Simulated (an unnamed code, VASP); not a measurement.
MoS2 at 7 levels of theory: results, times and hardware

The system is a crystal of composition MoS2. A relaxation of cell and atoms at the HSE06 level (3 atoms, 6×6×4 k mesh) took 2.9 min in the unnamed code, on one NVIDIA H100 GPU and 2 threads of an AMD EPYC 7R13 (Zen 3).

Starting cell: 3 atoms, space group P-3m1, edges of 3.227, 3.227 and 6.312 Å, angles of 90°, 90° and 120°, 18.98 Å³ per atom. Relaxations of cell and atoms, computed with the unnamed code. Settings: no spin polarisation.

Method     Basis        k mesh  Relaxed volume (Å³/atom)  Gap (eV)  Wall time  Hardware                                                 Notes
PBE-D4     PAW, 420 eV  9×9×4   17.06                     none      30 s       2 threads, Intel Xeon at 2.5 GHz (Skylake/Cascade Lake)
PBEsol-D4  PAW, 420 eV  9×9×4   16.28                     none      17 s       2 threads, Intel Xeon at 2.5 GHz (Skylake/Cascade Lake)
r²SCAN     PAW, 500 eV  9×9×4   18.69                     none      29 s       2 threads, Arm Neoverse N1                               also fields on a grid
HSE06      PAW, 420 eV  6×6×4   20.37                     none      2.9 min    1 × NVIDIA H100 + 2 threads, AMD EPYC 7R13 (Zen 3)
PBE0       PAW, 420 eV  6×6×4   20.53                     none      3.1 min    1 × NVIDIA H100 + 2 threads, AMD EPYC 7R13 (Zen 3)

No ratio to PBE-D4 is drawn for r²SCAN, HSE06 or PBE0, since the runs differ in hardware and settings.

The cell is the same as at the start above. Single points with forces and stress, computed with VASP 6.6.1. Settings: no spin polarisation.

Method  Basis                   k mesh  Gap (eV)  Pressure (GPa)  Largest force (eV/Å)  Hardware                                          Notes
revPBE  PAW (Mo_sv, S), 520 eV  9×9×4   none      2.8             0.319                 1 MPI rank, Intel Xeon 6975P-C (Granite Rapids)
r²SCAN  PAW (Mo_sv, S), 520 eV  9×9×4   none      0.0             0.087                 1 MPI rank, Intel Xeon 6975P-C (Granite Rapids)
HF      PAW (Mo_sv, S), 400 eV  5×5×2   5.47      11.0            0.574                 1 MPI rank, AMD EPYC 9R14 (Zen 4)
PBE0    PAW (Mo_sv, S), 400 eV  5×5×2   none      −3.8            0.378                 1 MPI rank, Intel Xeon Platinum 8375C (Ice Lake)  also fields on a grid

Each step of the PBE0 (VASP) run was launched with:
    mpirun -np 1 vasp_std > vasp.out

Times are wall-clock times, each measured once on a shared host, where other jobs can slow it. Other jobs may have used the GPU too. The times of the unnamed code are those of a development build of December 2026. Gaps are read on the k mesh, which can miss the band edges. The 5×5×2 mesh is coarse, and a denser one would cost more. The results hold for the settings shown, and need not be converged.
